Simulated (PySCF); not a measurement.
# C5H10PSi: results and run times by method

C5H10PSi (SMILES CP1[C-]=C([SiH3])CC1) has 17 atoms, and is taken here with a charge of −1 and with spin multiplicity 1. A run at the M06-2X/ma-def2-SVP level (184 basis functions) needed 47 s in PySCF, on 1 thread of an Intel Xeon at 2.7 GHz. Every run below took under a minute.

Neighbour distances include: C–P 1.82 to 1.89 Å, Si–C 1.85 Å, C–C 1.36 to 1.53 Å, Si–H 1.47 to 1.49 Å. Single points, computed with PySCF 2.14.0 (with in-house routines). Settings: density fitting. Each one ran with 1 thread of an Intel Xeon at 2.7 GHz.

| Method | Basis | Energy (hartree) | HOMO–LUMO gap (eV) | Wall time | Notes |
| --- | --- | --- | --- | --- | --- |
| M06-2X | ma-def2-SVP (184 functions) | −826.94888 | 5.96 | 47 s | continuum solvent, tetrahydrofuran |
| TPSSh-D3(BJ) | def2-SV(P) (126 functions) | −827.06341 | 3.89 | 28 s |  |

No cost ratio is given, since the runs differ in settings. The highest filled level lies above zero in at least one run, where the extra charge is then held only by the finite basis.

Times are wall-clock times, each measured once on a host shared with other jobs, which makes it rough. The results hold for the settings shown, and need not be converged.
